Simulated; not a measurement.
# ScN3H9Cl3 at 9 levels of theory: results, times and hardware

ScN3H9Cl3 has 16 atoms, and is taken here as neutral and with spin multiplicity 1. A run at the RPA@PBE/def2-TZVP level (303 basis functions) took 12 s, on 4 threads of an AMD EPYC 7B13 (Zen 3), building on an earlier run. Every run below took under a minute.

Neighbour distances: Sc–Cl 2.39 Å, Sc–N 2.37 Å, N–H 1.03 Å. Single points, computed with an electronic-structure code. Settings: no search from other starts. Each run used 4 threads of an AMD EPYC 7B13 (Zen 3).

| Method | Basis | Energy (hartree) | Correlation energy (hartree) | HOMO–LUMO gap (eV) | Dipole (D) | Wall time | Notes |
| --- | --- | --- | --- | --- | --- | --- | --- |
| PBE-D4 | def2-TZVP (303 functions) | −2310.46929 | – | 4.59 | 10.19 | 5.5 s | started from an earlier run; also forces |
| r²SCAN-D4 | def2-TZVP (303 functions) | −2311.24608 | – | 5.08 | – | 8.5 s | started from an earlier run |
| HF | STO-3G (69 functions) | −2282.89226 | – | 17.48 | – | 0.45 s |  |
| BHLYP-D4 | def2-TZVP (303 functions) | −2311.36192 | – | 8.86 | – | 9.0 s | started from an earlier run |
| LC-ωPBE | def2-TZVP (303 functions) | −2310.81543 | – | 11.79 | – | 6.5 s | started from an earlier run |
| PBE0-D4 | def2-TZVP (303 functions) | −2310.62644 | – | 6.94 | – | 9.0 s | started from an earlier run |
| PBE-QIDH | def2-TZVP (303 functions) | −2310.22713 | – | – | – | 14 s | 23 frozen orbitals; started from an earlier run |
| MP2 | def2-TZVP (303 functions) | −2308.86556 | −1.53246 | – | – | 9.0 s | 23 frozen orbitals; started from an earlier run |
| RPA@PBE | def2-TZVP (303 functions) | −2309.69612 | −2.47671 | – | – | 12 s | 23 frozen orbitals; started from an earlier run |

No ratio to PBE-D4/def2-TZVP is drawn for the higher levels, since the runs differ in settings.

The RPA@PBE/def2-TZVP run was launched with `dft run in.yaml --threads 4 --pin off --events-out ev --progress --plain --max-ram 4787MiB`.

Each time is the wall time of a single run on a host shared with other jobs, which makes it rough. The times of the program are those of a development build of December 2026. The results hold for the settings shown, and need not be converged.
